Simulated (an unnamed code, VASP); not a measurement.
# Sr2TeS: results and run times by method

The system is a crystal of composition Sr2TeS. A run at the G₀W₀@PBE level (4 atoms, 4×4×4 k mesh) took 7.8 min in the unnamed code, on 2 threads of an Arm Neoverse V2.

Cell: 4 atoms, space group R-3m, edges of 7.842 Å, angles of 33.3°, 32.35 Å³ per atom. Single points, computed with the unnamed code. Settings: no spin polarisation.

| Method | Basis | k mesh | Gap (eV) | Pressure (GPa) | Largest force (eV/Å) | Wall time | Hardware | Notes |
| --- | --- | --- | --- | --- | --- | --- | --- | --- |
| PBE | PAW, 420 eV | 4×4×4 | 1.69 | 0.3 | 0.007 | 1.8 s | 4 threads, Arm Neoverse V1 | also forces and stress |
| r²SCAN | PAW, 500 eV | 6×6×6 | 2.07 | 0.0 | 0.001 | 9.6 s | 2 threads, Arm Neoverse V2 | also forces, stress, bands on a path and fields on a grid |
| HSE06 | PAW, 420 eV | 4×4×4 | 2.45 | −0.2 | 0.010 | 37 s | 4 threads, Arm Neoverse V1 | also forces and stress |
| PBE0 | PAW, 420 eV | 4×4×4 | 3.13 | −0.2 | 0.009 | 2.0 min | 2 threads, Arm Neoverse V2 | also forces, stress and bands on a path |
| G₀W₀@PBE | PAW, 420 eV | 4×4×4 | 2.89 | – | – | 7.8 min | 2 threads, Arm Neoverse V2 | 386 empty bands; screening to 120 eV; contour deformation |

At the same numerical settings on the same kind of machine, HSE06 took about 20 times as long as PBE. No ratio to PBE is drawn for r²SCAN, PBE0 or G₀W₀@PBE, since the runs differ in hardware and settings. The gap is 0.76 eV wider with HSE06 than with PBE. The 2.89 eV of G₀W₀@PBE is a quasiparticle gap; its starting point has 1.69 eV.

Starting cell: 4 atoms, space group R-3m, edges of 7.869 Å, angles of 33.2°, 32.52 Å³ per atom. Relaxation of cell and atoms, computed with VASP 6.6.1. Settings: plane waves to 550 eV with PAW (S, Sr_sv, Te); a 6×6×6 k mesh; no spin polarisation. r²SCAN result: relaxed volume 32.42 Å³/atom, gap 2.05 eV.

r²SCAN includes a first relaxation with PBE.

The G₀W₀@PBE run was launched with `dft run input.yaml --threads 2 --pin off --max-ram 2211MiB --backend cpu --events-out ev --progress --plain --runs-dir out`.

Times are wall-clock times, each measured once on a host shared with other jobs, which makes it rough. The unnamed code was a development build of December 2026, and later builds may differ in speed. Gaps are read on the k mesh, which can miss the band edges. Results belong to these settings; their convergence is not shown here.
